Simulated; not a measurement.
# Timings for CH6NOS: HF and r²SCAN

CH6NOS (SMILES CS([NH3+])=O) has 10 atoms, and is taken here with a charge of +1 and with spin multiplicity 1. A run at the r²SCAN-D4/def2-SVP level (90 basis functions) took 1.5 s, on 1 thread of an Intel Xeon Platinum 8488C (Sapphire Rapids).

Neighbour distances include: S–O 1.42 Å, N–S 2.05 Å, C–S 1.81 Å, N–H 1.02 Å. Single points, computed with an electronic-structure code. Each one ran with 1 thread of an Intel Xeon Platinum 8488C (Sapphire Rapids).

| Method | Basis | Energy (hartree) | Wall time | Notes |
| --- | --- | --- | --- | --- |
| r²SCAN-D4 | def2-SVP (90 functions) | −569.18887 | 1.5 s | no search from other starts |
| HF | STO-3G (30 functions) | −561.32072 | 0.18 s |  |

No cost ratio is given, since the runs differ in settings.

The r²SCAN-D4/def2-SVP run was launched with `dft run input.yaml --threads 1 --pin off --max-ram 2610MiB --events-out events.jsonl --progress --plain --runs-dir runs`.

Each time is the wall time of a single run on a shared host, where other jobs can slow it. The times of the program are those of a development build of December 2026. Unless noted, its times include a search for a lower state from other starts. The results hold for the settings shown, and need not be converged.
